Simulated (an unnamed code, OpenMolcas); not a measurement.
# BH2S: results and run times by method

BH2S has 4 atoms, and is taken here as neutral and with spin multiplicity 4, which need not be its ground state. A run at the CCSD(T)/def2-QZVPP level (187 basis functions) took 29 s in the unnamed code, on 4 threads of an Arm Neoverse V2.

Neighbour distances: B–S 1.74 Å, S–H 1.35 Å, B–H 1.19 Å. Single points, run with the unnamed code.

| Method | Basis | Energy (hartree) | Correlation energy (hartree) | Dipole (D) | Wall time | Hardware | Notes |
| --- | --- | --- | --- | --- | --- | --- | --- |
| PBE | cc-pVDZ (42 functions) | −423.78291 | – | – | 2.6 s | 1 thread, AMD EPYC 7R13 (Zen 3) | unrestricted |
| r²SCAN | cc-pVDZ (42 functions) | −423.96319 | – | 4.11 | 4.1 s | 1 thread, AMD EPYC 7R13 (Zen 3) | unrestricted; also forces |
| HF | cc-pVDZ (42 functions) | −423.18190 | – | – | 0.31 s | 1 thread, AMD EPYC 7R13 (Zen 3) | unrestricted |
| B3LYP | cc-pVDZ (42 functions) | −424.01971 | – | – | 0.92 s | 1 thread, AMD EPYC 7R13 (Zen 3) | unrestricted |
| r²SCANh | cc-pVDZ (42 functions) | −423.96222 | – | – | 1.6 s | 1 thread, AMD EPYC 7R13 (Zen 3) | unrestricted |
| ωB97M-V | cc-pVDZ (42 functions) | −423.94786 | – | 4.24 | 3.4 s | 1 thread, AMD EPYC 7R13 (Zen 3) | unrestricted; also forces |
| B2PLYP | cc-pVDZ (42 functions) | −423.82286 | – | – | 1.1 s | 1 thread, AMD EPYC 7R13 (Zen 3) | 6 frozen orbitals; unrestricted |
| RPA@PBE | cc-pVDZ (42 functions) | −423.50618 | −0.33990 | – | 4.3 s | 1 thread, AMD EPYC 7R13 (Zen 3) | 6 frozen orbitals; unrestricted |
| CCSD(T) | cc-pVDZ (42 functions) | −423.39374 | −0.21184 | – | 3.7 s | 1 thread, AMD EPYC 7R13 (Zen 3) | 6 frozen orbitals; unrestricted; also forces |
| CCSD(T) | def2-QZVPP (187 functions) | −423.50849 | −0.28969 | – | 29 s | 4 threads, Arm Neoverse V2 | 6 frozen orbitals; unrestricted |
| CCSDT(Q) | cc-pVDZ (42 functions) | −423.39491 | −0.21301 | – | 16 s | 1 thread, AMD EPYC 7R13 (Zen 3) | 6 frozen orbitals; unrestricted |
| CCSDTQ | cc-pVDZ (42 functions) | −423.39491 | −0.22050 | – | 44 s | 1 × NVIDIA H100 + 2 threads, AMD EPYC 7R13 (Zen 3) | 6 frozen orbitals; restricted open-shell |

No ratio to PBE/cc-pVDZ is drawn for the higher levels, because of different hardware or settings or searches for a lower state. CCSDT(Q)/cc-pVDZ lies 1.17 millihartree below CCSD(T)/cc-pVDZ.

Another geometry was used too. Neighbour distances: B–S 1.72 Å, S–H 1.36 Å, B–H 1.16 Å. Single points, computed with OpenMolcas 26.06. Settings: STO-3G (16 functions). Each one ran with 1 thread of an Intel Xeon 6975P-C (Granite Rapids).

| Method | Energy (hartree) | Dipole (D) | Notes |
| --- | --- | --- | --- |
| PBE | −418.97859 | 3.80 | unrestricted |
| r²SCAN | −419.18769 | 4.23 | unrestricted |
| HF | −418.45521 | 4.69 | unrestricted |
| PBE0 | −419.04888 | 4.34 | unrestricted |
| CCSD(T) | −418.50902 | – | 6 frozen orbitals; restricted open-shell |

The CCSD(T)/def2-QZVPP run was launched with `dft run in.yaml --threads 4 --pin off --events-out ev --progress --plain --max-ram 9574MiB`.

Each time is the wall time of a single run on a host shared with other jobs, which makes it rough. Other jobs may have used the GPU too. The unnamed code was a development build of December 2026, and later builds may differ in speed. Unless noted, its times include a search for a lower state from other starts. Results belong to these settings; their convergence is not shown here.
